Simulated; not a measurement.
# The cost of calculations on LiSiHOF

LiSiHOF (SMILES [Li][O][SiH+]F) has 5 atoms, and is taken here with a charge of +1 and with spin multiplicity 3, which need not be its ground state. A run at the PBE0/def2-TZVPD level (149 basis functions) needed 59 s, on 1 thread of an AMD EPYC (Zen 3).

Neighbour distances: Si–F 1.60 Å, Si–O 1.56 Å, Li–O 1.74 Å, Si–H 1.48 Å. Single point, run with an electronic-structure code. Settings: def2-TZVPD (149 functions); unrestricted. PBE0 took 59 s on 1 thread of an AMD EPYC (Zen 3). Result: energy −472.13648 hartree.

Another geometry was used too. Neighbour distances: Si–F 1.57 Å, Si–O 1.52 Å, Li–O 1.74 Å, Si–H 1.43 Å. Single point, run with an electronic-structure code. Settings: def2-SVP (60 functions); unrestricted; no search from other starts. r²SCAN-D4 took 8.7 s on 1 thread of an AMD EPYC (Zen 3). Result: energy −472.00443 hartree.

The PBE0/def2-TZVPD run was launched with `dft run input.yaml --threads 1 --pin off --max-ram 2610MiB --events-out events.jsonl --progress --plain --runs-dir runs`.

Each time is the wall time of a single run on a shared host, where other jobs can slow it. The times of the program are those of a development build of December 2026. Unless noted, its times include a search for a lower state from other starts. Results belong to these settings; their convergence is not shown here.
